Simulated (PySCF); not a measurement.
# How long does PBE0 take for C3H12Ge2Si?

C3H12Ge2Si (SMILES C=[C](C)[GeH]([SiH3])[GeH3]) has 18 atoms, and is taken here as neutral and with spin multiplicity 1. An NMR calculation at the PBE0/pcSseg-1 level (217 basis functions) needed 34 s in PySCF, on 1 thread of an Arm Neoverse V2. Every run below took under a minute.

Neighbour distances include: Ge–Ge 2.42 Å, Ge–Si 2.38 Å, Ge–C 1.96 Å, C–C 1.34 to 1.50 Å. NMR calculations, computed with PySCF 2.14.0 (with in-house routines). Settings: pcSseg-1 (217 functions); density fitting. Hardware for each run: 1 thread of an Arm Neoverse V2.
- KT3: 42 s; mean C shielding 84.8 ppm, mean H shielding 27.79 ppm, HOMO–LUMO gap 5.13 eV
- PBE0 (continuum solvent, tetrahydrofuran): 34 s; mean C shielding 78.5 ppm, mean H shielding 27.60 ppm, HOMO–LUMO gap 7.06 eV

No cost ratio is given, since the runs differ in settings.

Times are wall-clock times, each measured once on a shared host, where other jobs can slow it. Results belong to these settings; their convergence is not shown here.
